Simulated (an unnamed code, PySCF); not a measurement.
# What r²SCAN cost for C3H12GaNO

C3H12GaNO (SMILES C[NH][GaH2-][O+](C)C) has 18 atoms, and is taken here as neutral and with spin multiplicity 1. A TDDFT calculation at the PBE0/def2-SVPD level (237 basis functions) finished in PySCF.

Neighbour distances include: Ga–O 2.13 Å, Ga–N 1.83 Å, C–O 1.41 Å, C–N 1.46 Å. Single points, computed with the unnamed code. Each one ran with 4 threads of an Arm Neoverse V1.
- r²SCAN-D4 (def2-SVP, 162 functions; no search from other starts): 2.7 s; energy −2175.76143 hartree
- HF (STO-3G, 55 functions): 0.30 s; energy −2147.69043 hartree

No cost ratio is given, since the runs differ in settings.

Another geometry was used too. Neighbour distances include: Ga–O 2.13 Å, Ga–N 1.84 Å, C–O 1.41 Å, C–N 1.46 Å. TDDFT calculation with polarisability and fields on a grid, computed with PySCF 2.14.0 (with in-house routines). Settings: def2-SVPD (237 functions); density fitting; PBE0 (6 singlets and 2 triplets). Result: lowest singlet excitation 5.20 eV, HOMO–LUMO gap 6.16 eV.

The r²SCAN-D4/def2-SVP run was launched with `dft run input.yaml --threads 4 --pin off --max-ram 7830MiB --events-out events.jsonl --progress --plain --runs-dir runs`.

Each time is the wall time of a single run on a shared host, where other jobs can slow it. The times of the unnamed code are those of a development build of December 2026. Unless noted, its times include a search for a lower state from other starts. The results hold for the settings shown, and need not be converged.
